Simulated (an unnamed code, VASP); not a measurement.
# Timings for Mg3BiSb: PBEsol, HSE06 and more

The system is a crystal of composition Mg3BiSb. A run at the HSE06 level (15 atoms, 2×2×2 k mesh) needed 2.0 min in the unnamed code, on 4 threads of an Arm Neoverse V2.

Cell: 15 atoms, space group Cm, edges of 7.268, 7.969 and 7.969 Å, angles of 119.9°, 90° and 90°, 26.66 Å³ per atom. Single points with bands on a path, run with the unnamed code. Settings: no spin polarisation. Hardware for each run: 4 threads of an Arm Neoverse V2.
- PBEsol (plane waves to 420 eV with PAW; 2×2×2 mesh; also forces and stress): 5.6 s; no gap, pressure −0.1 GPa, largest force 0.062 eV/Å
- r²SCAN (plane waves to 500 eV with PAW; 6×6×6 mesh; also forces and stress): 2.7 min; gap 0.49 eV, pressure 0.5 GPa, largest force 0.200 eV/Å
- HSE06 (plane waves to 420 eV with PAW; 2×2×2 mesh): 2.0 min; gap 0.60 eV

No ratio to PBEsol is drawn for r²SCAN or HSE06, since the runs differ in settings. HSE06 gives a gap of 0.60 eV where PBEsol gives none.

The cell is the same as above. Single points with forces and stress, computed with VASP 6.6.1. Settings: plane waves to 520 eV with PAW (Bi_d, Mg, Sb); no spin polarisation.
- PBEsol (2×2×2 mesh; also fields on a grid): gap 0.19 eV, pressure −0.1 GPa, largest force 0.068 eV/Å
- r²SCAN (6×6×6 mesh): gap 0.45 eV, pressure 0.4 GPa, largest force 0.204 eV/Å
- HSE06 (2×2×2 mesh; PRECFOCK = Fast): gap 0.60 eV, pressure 0.0 GPa, largest force 0.136 eV/Å

The gap is 0.41 eV wider with HSE06 than with PBEsol.

The HSE06 (unnamed code) run was launched with `dft run input.yaml --threads 4 --pin off --max-ram 10240MiB --backend cpu --events-out ev --progress --plain --runs-dir out`.

Each time is the wall time of a single run on a host shared with other jobs, which makes it rough. The unnamed code was a development build of December 2026, and later builds may differ in speed. Gaps are read on the k mesh, which can miss the band edges. The 2×2×2 mesh is coarse, and a denser one would cost more. Results belong to these settings; their convergence is not shown here.
